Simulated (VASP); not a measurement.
# Timings for Ga3BiAs2: PBE and r²SCAN

The system is a crystal of composition Ga3BiAs2. A run at the r²SCAN level (6 atoms, 8×8×8 k mesh) needed 51 min in VASP, with 1 MPI rank on an Intel Xeon (Emerald Rapids).

Cell: 6 atoms, space group Imm2, edges of 7.212 Å, angles of 146.4°, 60° and 131.8°, 25.54 Å³ per atom. Single points with forces and stress, computed with VASP 6.6.1. Settings: an 8×8×8 k mesh; no spin polarisation.

| Method | Basis | Gap (eV) | Pressure (GPa) | Largest force (eV/Å) | Wall time | Hardware |
| --- | --- | --- | --- | --- | --- | --- |
| PBE | PAW (As, Bi_d, Ga_d), 500 eV | 0.01 | 2.4 | 0.038 | 17 min | 1 MPI rank, Intel Xeon |
| r²SCAN | PAW (As, Bi_d, Ga_d), 550 eV | 0.01 | 0.0 | 0.012 | 51 min | 1 MPI rank, Intel Xeon (Emerald Rapids) |

No ratio is drawn from the two times, since the runs differ in hardware and settings. The time of r²SCAN includes a first step with PBE, which took 15 min.

Each step of the r²SCAN run was launched with `mpirun -np 1 vasp_std > vasp.out`.

Times are wall-clock times, each measured once on a shared host, where other jobs can slow it. Gaps are read on the k mesh, which can miss the band edges. Results belong to these settings; their convergence is not shown here.
